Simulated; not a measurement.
CH6OSSi at 12 levels of theory: results, times and hardware

CH6OSSi has 10 atoms, and is taken here as neutral and with spin multiplicity 1. A run at the CCSD(T)/def2-TZVPP level (230 basis functions) needed 55 s, on 4 threads of an Intel Xeon at 2.7 GHz. Every run below took under a minute.

Neighbour distances include: Si–S 2.03 Å, Si–O 1.83 Å, Si–C 1.86 Å, Si–H 1.48 Å. The geometry comes from a search for a transition state. Single points, computed with an electronic-structure code. Hardware for each run: 4 threads of an Intel Xeon at 2.7 GHz.

Method     Basis                       Energy (hartree)  Correlation energy (hartree)  HOMO–LUMO gap (eV)  Wall time  Notes
BLYP-D4    def2-TZVPP (230 functions)  −804.70325        –                             –                   2.3 s
PBE-D4     def2-TZVPP (230 functions)  −804.28465        –                             –                   2.0 s
B97M-V     def2-TZVPP (230 functions)  −804.53770        –                             –                   7.0 s
r²SCAN-D4  def2-TZVPP (230 functions)  −804.62438        –                             –                   3.8 s
HF         STO-3G (34 functions)       −793.46340        –                             –                   0.20 s
B3LYP-D4   def2-TZVPP (230 functions)  −804.78860        –                             –                   2.4 s
PBE0-D4    def2-TZVPP (230 functions)  −804.35067        –                             6.47                3.5 s
ωB97M-V    def2-TZVPP (230 functions)  −804.63909        –                             –                   6.0 s
PBE-QIDH   def2-TZVPP (230 functions)  −804.15887        –                             –                   4.3 s      12 frozen orbitals
MP2        def2-QZVPP (434 functions)  −803.60843        −0.80060                      –                   17 s       12 frozen orbitals
RPA@PBE    def2-TZVPP (230 functions)  −803.95603        −1.22595                      –                   4.1 s      12 frozen orbitals
CCSD(T)    def2-TZVPP (230 functions)  −803.59615        −0.81418                      –                   55 s       12 frozen orbitals

On like hardware and at like settings, PBE-QIDH/def2-TZVPP took about 2.1 times as long as PBE-D4/def2-TZVPP, RPA@PBE/def2-TZVPP about 2.0 times and CCSD(T)/def2-TZVPP about 27 times. No ratio to PBE-D4/def2-TZVPP is drawn for MP2/def2-QZVPP, since the runs differ in settings.

The CCSD(T)/def2-TZVPP run was launched with:
    dft run in.yaml --threads 4 --pin off --events-out ev --progress --plain --max-ram 9574MiB

Each time is the wall time of a single run on a host shared with other jobs, which makes it rough. The program was a development build of December 2026, and later builds may differ in speed. Unless noted, its times include a search for a lower state from other starts. Results belong to these settings; their convergence is not shown here.
